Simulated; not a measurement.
# CH4AlNSi at 6 levels of theory: results, times and hardware

CH4AlNSi has 8 atoms, and is taken here as neutral and with spin multiplicity 1. A run at the CCSD(T)/def2-TZVPP level (202 basis functions) took 46 s, on 2 threads of an Arm Neoverse V1.

Neighbour distances include: Al–Si 2.47 Å, Si–C 1.85 Å, C–N 1.15 Å, Si–H 1.49 Å. Single points, computed with an electronic-structure code. Settings: def2-TZVPP (202 functions). Each run used 2 threads of an Arm Neoverse V1.

| Method | Energy (hartree) | Correlation energy (hartree) | HOMO–LUMO gap (eV) | Wall time | Notes |
| --- | --- | --- | --- | --- | --- |
| PBE-D4 | −626.80032 | – | – | 2.1 s |  |
| r²SCAN-D4 | −627.09166 | – | – | 4.8 s |  |
| B3LYP-D4 | −627.26258 | – | – | 2.8 s |  |
| PBE0-D4 | −626.85316 | – | 5.55 | 2.8 s |  |
| ωB97M-V | −627.12721 | – | – | 10 s |  |
| CCSD(T) | −626.13045 | −0.59687 | – | 46 s | 12 frozen orbitals |

At the same numerical settings on the same kind of machine, r²SCAN-D4 took about 2.3 times as long as PBE-D4, ωB97M-V about 4.8 times and CCSD(T) about 22 times.

The CCSD(T) run was launched with `dft run in.yaml --threads 2 --pin off --events-out ev --progress --plain --max-ram 4352MiB`.

Times are wall-clock times, each measured once on a host shared with other jobs, which makes it rough. The times of the program are those of a development build of December 2026. Unless noted, its times include a search for a lower state from other starts. The results hold for the settings shown, and need not be converged.
